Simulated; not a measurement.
# C6H9B: results and run times by method

C6H9B (SMILES BC1C2CC3C1C23) has 16 atoms, and is taken here as neutral and with spin multiplicity 1. A run at the r²SCAN-D4/def2-SVP level (143 basis functions) took 1.6 s, on 4 threads of an Arm Neoverse V2.

Neighbour distances: C–C 1.50 to 1.55 Å, B–C 1.56 Å, C–H 1.07 to 1.09 Å, B–H 1.17 Å. Single points, run with an electronic-structure code. Hardware for each run: 4 threads of an Arm Neoverse V2.

| Method | Basis | Energy (hartree) | Wall time | Notes |
| --- | --- | --- | --- | --- |
| r²SCAN-D4 | def2-SVP (143 functions) | −258.42390 | 1.6 s | no search from other starts |
| HF | STO-3G (44 functions) | −253.94951 | 0.14 s |  |

No ratio is drawn from the two times, since the runs differ in settings.

The r²SCAN-D4/def2-SVP run was launched with `dft run input.yaml --threads 4 --pin off --max-ram 7830MiB --events-out events.jsonl --progress --plain --runs-dir runs`.

Times are wall-clock times, each measured once on a host shared with other jobs, which makes it rough. The times of the program are those of a development build of December 2026. Unless noted, its times include a search for a lower state from other starts. The results hold for the settings shown, and need not be converged.
